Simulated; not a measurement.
# C3H5AlF2 at 2 levels of theory: results, times and hardware

C3H5AlF2 (SMILES CC=[CH][Al]([F])[F]) has 11 atoms, and is taken here as neutral and with spin multiplicity 3, which need not be its ground state. A run at the PBE0/def2-SVPD level (170 basis functions) took 8.1 s, on 2 threads of an Arm Neoverse V2.

Neighbour distances: Al–F 1.66 Å, Al–C 1.91 Å, C–C 1.35 to 1.50 Å, C–H 1.10 Å. Single point, computed with an electronic-structure code. Settings: def2-SVPD (170 functions); unrestricted. PBE0 took 8.1 s on 2 threads of an Arm Neoverse V2. Result: energy −558.69647 hartree.

Another geometry was used too. Neighbour distances: Al–F 1.65 Å, Al–C 1.95 Å, C–C 1.33 to 1.50 Å, C–H 1.08 to 1.09 Å. Single point, run with an electronic-structure code. Settings: def2-SVP (113 functions); unrestricted; no search from other starts. r²SCAN-D4 took 4.5 s on 2 threads of an Arm Neoverse V2. Result: energy −558.93365 hartree.

The PBE0/def2-SVPD run was launched with `dft run input.yaml --threads 2 --pin off --max-ram 4350MiB --events-out events.jsonl --progress --plain --runs-dir runs`.

Times are wall-clock times, each measured once on a shared host, where other jobs can slow it. The program was a development build of December 2026, and later builds may differ in speed. Unless noted, its times include a search for a lower state from other starts. The results hold for the settings shown, and need not be converged.
